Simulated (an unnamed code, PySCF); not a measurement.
# How long does CCSD(T) take for C4H5F4N?

C4H5F4N (SMILES [H]N=C(CF)CC(F)(F)F) has 14 atoms, and is taken here as neutral and with spin multiplicity 1. A run at the CCSD(T)/def2-SVP level (151 basis functions) needed 2.3 min in the unnamed code, on 2 threads of an Arm Neoverse V2.

Neighbour distances include: C–F 1.34 to 1.37 Å, C–N 1.25 Å, C–C 1.51 to 1.52 Å, N–H 1.02 Å. NMR calculations, run with PySCF 2.14.0 (with in-house routines). Settings: pcSseg-1 (178 functions); density fitting.
- BLYP: mean C shielding 64.2 ppm, mean H shielding 26.02 ppm, HOMO–LUMO gap 4.79 eV
- BP86 (also field gradients and a triplet excitation): mean C shielding 69.5 ppm, mean H shielding 25.88 ppm, HOMO–LUMO gap 4.78 eV
- PBE0 (also field gradients and fields on a grid): mean C shielding 76.6 ppm, mean H shielding 25.93 ppm, HOMO–LUMO gap 7.46 eV

No ratio to BLYP is drawn for PBE0, since the runs differ in hardware and settings.

Another geometry was used too. Neighbour distances include: C–F 1.35 to 1.39 Å, C–N 1.28 Å, C–C 1.52 Å, N–H 1.04 Å. Single points, run with the unnamed code. Each run used 2 threads of an Arm Neoverse V2.
- MP2 (def2-TZVPP, 349 functions; 9 frozen orbitals): 25 s; energy −608.67959 hartree, correlation energy −1.84381 hartree
- CCSD(T) (def2-SVP, 151 functions; 9 frozen orbitals): 2.3 min; energy −607.61955 hartree, correlation energy −1.51930 hartree

No ratio is drawn from the two times, since the runs differ in settings.

Neighbour distances include: C–F 1.34 to 1.37 Å, C–N 1.25 Å, C–C 1.51 to 1.52 Å, N–H 1.02 Å. Single point, run with the unnamed code. Settings: def2-SVP (151 functions); no search from other starts. r²SCAN-D4 took 3.9 s on 2 threads of an Arm Neoverse V2. Result: energy −608.79947 hartree.

The CCSD(T)/def2-SVP run was launched with `dft run input.yaml --threads 2 --pin off --max-ram 5220MiB --events-out events.jsonl --progress --plain --runs-dir runs`.

Each time is the wall time of a single run on a host shared with other jobs, which makes it rough. The times of the unnamed code are those of a development build of December 2026. Unless noted, its times include a search for a lower state from other starts. Results belong to these settings; their convergence is not shown here.
